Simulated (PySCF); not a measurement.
How long does PBE0 take for C5H10S?

C5H10S (SMILES CCCC1CS1) has 16 atoms, and is taken here as neutral and with spin multiplicity 1. A TDDFT calculation at the PBE0/def2-SVPD level (207 basis functions) finished in 30 s in PySCF, on 1 thread of an Arm Neoverse V1.

Neighbour distances: C–S 1.80 to 1.81 Å, C–C 1.48 to 1.53 Å, C–H 1.08 to 1.09 Å. TDDFT calculations with polarisability, run with PySCF 2.14.0 (with in-house routines). Settings: density fitting. Each one ran with 1 thread of an Arm Neoverse V1.

Method  Basis                      Lowest singlet excitation (eV)  HOMO–LUMO gap (eV)  Wall time  Notes
PBE     pcSseg-1 (159 functions)   4.97                            4.79                15 s       3 singlets and 5 triplets; Tamm–Dancoff; continuum solvent, acetone
PBE0    def2-SVPD (207 functions)  4.93                            6.66                30 s       6 singlets and 2 triplets

No ratio is drawn from the two times, since the runs differ in settings.

Times are wall-clock times, each measured once on a host shared with other jobs, which makes it rough. The results hold for the settings shown, and need not be converged.
